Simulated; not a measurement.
# Timings for Cr2O: PBE, PBE0 and more

Cr2O has 3 atoms, and is taken here with a charge of +1 and with spin multiplicity 2. A run at the PBE0-D4/def2-TZVP level (121 basis functions) needed 52 s, on 4 threads of an Arm Neoverse V2. Every run below took under a minute.

Neighbour distances: Cr–Cr 1.67 Å, Cr–O 1.80 to 1.93 Å. Single points, run with an electronic-structure code. Settings: def2-TZVP (121 functions); unrestricted. Hardware for each run: 4 threads of an Arm Neoverse V2.

| Method | Energy (hartree) | Wall time | Notes |
| --- | --- | --- | --- |
| PBE-D4 | −2163.38097 | 2.1 s | no search from other starts; started from an earlier run |
| r²SCAN-D4 | −2163.78572 | 9.5 s | no search from other starts; started from an earlier run |
| PBE0-D4 | −2163.31643 | 52 s |  |

No ratio to PBE-D4 is drawn for r²SCAN-D4 or PBE0-D4, because of different settings or a start from an earlier run. ⟨S²⟩ of the unrestricted determinant reaches 2.74, against 0.75 for a pure spin state.

The PBE0-D4 run was launched with `dft run in.yaml --threads 4 --pin off --events-out ev --progress --plain --max-ram 3916MiB`.

Times are wall-clock times, each measured once on a host shared with other jobs, which makes it rough. The times of the program are those of a development build of December 2026. Unless noted, its times include a search for a lower state from other starts. Results belong to these settings; their convergence is not shown here.
